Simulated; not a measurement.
# The cost of calculations on TiPtAl

The system is a crystal of composition TiPtAl. A relaxation of cell and atoms at the r²SCAN level (6 atoms, 12×12×8 k mesh) took 3.9 min, on 1 thread of an Arm Neoverse V1. Every run below took under five minutes.

Starting cell: 6 atoms, space group P6_3/mmc, edges of 4.417, 4.417 and 5.408 Å, angles of 90°, 90° and 120°, 15.23 Å³ per atom. Relaxations of cell and atoms, run with an electronic-structure code. Settings: a 12×12×8 k mesh; no spin polarisation. Each one ran with 1 thread of an Arm Neoverse V1.
- PBE (plane waves to 420 eV with PAW): 2.0 min; relaxed volume 15.51 Å³/atom, no gap
- r²SCAN (plane waves to 500 eV with PAW): 3.9 min; relaxed volume 15.25 Å³/atom, no gap

No ratio is drawn from the two times, since the runs differ in settings.

The r²SCAN run was launched with `dft run input.yaml --threads 1 --pin off --max-ram 2560MiB --backend cpu --events-out ev --progress --plain --runs-dir out`.

Each time is the wall time of a single run on a shared host, where other jobs can slow it. The times of the program are those of a development build of December 2026. Results belong to these settings; their convergence is not shown here.
